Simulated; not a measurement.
# The cost of calculations on SiH4Se4

SiH4Se4 (SMILES [SeH][Si]([SeH])([SeH])[SeH]) has 9 atoms, and is taken here as neutral and with spin multiplicity 1. A run at the CCSD(T)/def2-TZVPP level (290 basis functions) needed 15 s, on one NVIDIA H100 GPU and 2 threads of an AMD EPYC 7R13 (Zen 3).

Neighbour distances: Si–Se 2.27 to 2.28 Å, Se–H 1.47 Å. Single points, computed with an electronic-structure code. Each one ran with one NVIDIA H100 GPU and 2 threads of an AMD EPYC 7R13 (Zen 3).

| Method | Basis | Energy (hartree) | Correlation energy (hartree) | HOMO–LUMO gap (eV) | Dipole (D) | Wall time | Notes |
| --- | --- | --- | --- | --- | --- | --- | --- |
| BLYP-D4 | def2-TZVPP (290 functions) | −9898.40804 | – | 3.88 | – | 3.2 s |  |
| revPBE-D4 | def2-TZVPP (290 functions) | −9897.42589 | – | 3.99 | – | 2.7 s |  |
| B97M-V | def2-TZVPP (290 functions) | −9896.42302 | – | 4.53 | – | 4.1 s |  |
| r²SCAN-D4 | def2-TZVPP (290 functions) | −9898.18650 | – | 4.44 | 1.49 | 4.3 s | also forces |
| BHLYP-D4 | def2-TZVPP (290 functions) | −9898.21376 | – | 7.73 | – | 4.5 s |  |
| HSE06-D4 | def2-TZVPP (290 functions) | −9897.01414 | – | 5.11 | – | 5.5 s |  |
| PBE0-D4 | def2-TZVPP (290 functions) | −9897.00884 | – | 5.87 | – | 2.9 s |  |
| B2PLYP | def2-TZVPP (290 functions) | −9896.60850 | – | – | – | 4.6 s | 41 frozen orbitals |
| MP2 | def2-QZVPP (546 functions) | −9893.41156 | −2.44619 | – | – | 10 s | 41 frozen orbitals |
| RPA@PBE | def2-TZVPP (290 functions) | −9892.54418 | −1.86706 | – | – | 3.4 s | 41 frozen orbitals |
| CCSD(T) | def2-TZVPP (290 functions) | −9892.06547 | −1.29776 | – | – | 15 s | 41 frozen orbitals |

No ratio to BLYP-D4/def2-TZVPP is drawn for the higher levels, because of different settings or a GPU on a shared host. A busy host probably lengthened the run of HSE06-D4/def2-TZVPP.

The CCSD(T)/def2-TZVPP run was launched with `dft run in.yaml --threads 2 --pin off --events-out ev --progress --plain --max-ram 22528MiB --backend cuda --devices 0, --max-vram 18GiB`.

Each time is the wall time of a single run on a shared host, where other jobs can slow it. Other jobs may have used the GPU too. The program was a development build of December 2026, and later builds may differ in speed. Unless noted, its times include a search for a lower state from other starts. Results belong to these settings; their convergence is not shown here.
